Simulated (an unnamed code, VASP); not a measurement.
ScTlBr4 at 2 levels of theory: results, times and hardware

The system is a crystal of composition ScTlBr4. A relaxation of cell and atoms at the r²SCAN+rVV10 level (6 atoms, 4×4×6 k mesh) finished in 78 min in VASP, with 1 MPI rank on an AMD EPYC (Zen 5).

Starting cell: 6 atoms, space group Cmmm, edges of 7.196, 7.196 and 3.984 Å, angles of 90°, 90° and 88.9°, 34.38 Å³ per atom. Relaxation of cell and atoms, run with VASP 6.6.1. Settings: plane waves to 550 eV with PAW (Br, Sc_sv, Tl_d); a 4×4×6 k mesh; no spin polarisation. r²SCAN+rVV10 took 78 min with 1 MPI rank on an AMD EPYC (Zen 5). Result: relaxed volume 34.76 Å³/atom, gap 2.45 eV.

The time of r²SCAN+rVV10 includes a first relaxation with PBE, which took 19 min.

Starting cell: 12 atoms, space group P1, edges of 7.220, 7.112 and 7.894 Å, angles of 89.9°, 89.9° and 89.6°, 33.78 Å³ per atom. Relaxation of cell and atoms, run with the unnamed code. Further output: fields on a grid. Settings: plane waves to 420 eV with PAW; a 4×4×2 k mesh; no spin polarisation; PBEsol on one NVIDIA H100 GPU and 2 threads of an AMD EPYC 7R13 (Zen 3). Result: relaxed volume 32.59 Å³/atom, gap 1.90 eV.

Each step of the r²SCAN+rVV10 run was launched with:
    mpirun -np 1 vasp_std > vasp.out

Times are wall-clock times, each measured once on a host shared with other jobs, which makes it rough. Gaps are read on the k mesh, which can miss the band edges. The results hold for the settings shown, and need not be converged.
